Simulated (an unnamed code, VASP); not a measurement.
# Timings for Li2MgSnSe4: PBEsol and r²SCAN

The system is a crystal of composition Li2MgSnSe4. A relaxation of cell and atoms at the r²SCAN+rVV10 level (8 atoms, 6×6×6 k mesh) took 3.5 h in VASP, with 1 MPI rank on an AMD EPYC (Zen 5).

Starting cell: 8 atoms, space group I-42m, edges of 7.210 Å, angles of 132.3°, 132.3° and 69.7°, 25.11 Å³ per atom. Relaxation of cell and atoms, run with VASP 6.6.1. Settings: plane waves to 830 eV with PAW (Li_sv, Mg, Se, Sn_d); a 6×6×6 k mesh; no spin polarisation. r²SCAN+rVV10 took 3.5 h with 1 MPI rank on an AMD EPYC (Zen 5). Result: relaxed volume 25.12 Å³/atom, gap 1.99 eV.

The time of r²SCAN+rVV10 includes a first relaxation with PBE, which took 45 min.

Starting cell: 8 atoms, space group I-42m, edges of 6.868 Å, angles of 131.8°, 131.8° and 70.5°, 22.04 Å³ per atom. Relaxation of cell and atoms, run with the unnamed code. Further output: fields on a grid. Settings: plane waves to 420 eV with PAW; a 6×6×6 k mesh; no spin polarisation. PBEsol result: relaxed volume 25.11 Å³/atom, gap 1.48 eV.

Each step of the r²SCAN+rVV10 run was launched with `mpirun -np 1 vasp_std > vasp.out`.

Each time is the wall time of a single run on a host shared with other jobs, which makes it rough. Gaps are read on the k mesh, which can miss the band edges. The results hold for the settings shown, and need not be converged.
